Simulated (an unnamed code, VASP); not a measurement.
# Si at 5 levels of theory: results, times and hardware

The system is a periodic cell of composition Si. A run at the B3LYP level (32 atoms, 1×1×1 shifted k mesh) needed 4.9 min in VASP, with 1 MPI rank on an Intel Xeon (Emerald Rapids).

Cell: 32 atoms, space group Fd-3m, edges of 9.474 Å, angles of 109.5°, 20.46 Å³ per atom. Single points, computed with VASP 6.6.1. Settings: no spin polarisation.

| Method | Basis | k mesh | Gap (eV) | Pressure (GPa) | Wall time | Hardware | Notes |
| --- | --- | --- | --- | --- | --- | --- | --- |
| PBE | PAW (Si), 500 eV | 1×1×1 | 0.72 | 1.0 | 92 s | 1 MPI rank, Intel Xeon |  |
| r²SCAN | PAW (Si), 550 eV | 1×1×1 shifted | 2.56 | −1.2 | 4.2 min | 1 MPI rank, Intel Xeon | symmetry off |
| B3LYP | PAW (Si), 400 eV | 1×1×1 shifted | 3.76 | 0.9 | 4.9 min | 1 MPI rank, Intel Xeon (Emerald Rapids) | PRECFOCK = Fast; symmetry off; also fields on a grid |
| HSE06 | PAW (Si), 400 eV | 1×1×1 shifted | 3.07 | −1.8 | 4.0 min | 1 MPI rank, Intel Xeon | PRECFOCK = Fast; symmetry off; also fields on a grid |
| HSE06 | PAW (Si), 520 eV | 1×1×1 | 1.43 | −1.1 | 2.7 min | 1 × NVIDIA H100 + 1 MPI rank, AMD EPYC 7R13 (Zen 3) | PRECFOCK = Fast |
| PBE0 | PAW (Si), 400 eV | 1×1×1 shifted | 3.88 | −2.0 | 5.1 min | 1 MPI rank, Intel Xeon | PRECFOCK = Fast; symmetry off; also fields on a grid |

No ratio to PBE is drawn for the higher levels, since the runs differ in hardware or settings. The times of r²SCAN, B3LYP, HSE06 (CPU), HSE06 (GPU) and PBE0 include a first step with PBE, which took 74 s, 65 s, 59 s, 28 s and 78 s.

The cell is the same as above. Single points, run with the unnamed code. Settings: no spin polarisation.

| Method | Basis | k mesh | Gap (eV) | Hardware |
| --- | --- | --- | --- | --- |
| PBE | PAW (an earlier set), 420 eV | 2×2×2 shifted | 1.40 | 1 × NVIDIA H100 + 2 threads, AMD EPYC 7R13 (Zen 3) |
| r²SCAN | PAW (an earlier set), 500 eV | 1×1×1 shifted | 2.55 | 8 threads, Arm Neoverse V1 |
| r²SCAN | PAW (an earlier set), 500 eV | 1×1×1 shifted | 2.55 | 1 × NVIDIA H100 + 2 threads, AMD EPYC 7R13 (Zen 3) |

No ratio to PBE is drawn for r²SCAN (CPU) or r²SCAN (GPU), since the runs differ in hardware or settings.

Each step of the B3LYP run was launched with `mpirun -np 1 vasp_std > vasp.out`.

Each time is the wall time of a single run on a host shared with other jobs, which makes it rough. Other jobs may have used the GPU too. Gaps are read on the k mesh, which can miss the band edges. The 1×1×1 mesh is coarse, and a denser one would cost more. Results belong to these settings; their convergence is not shown here.
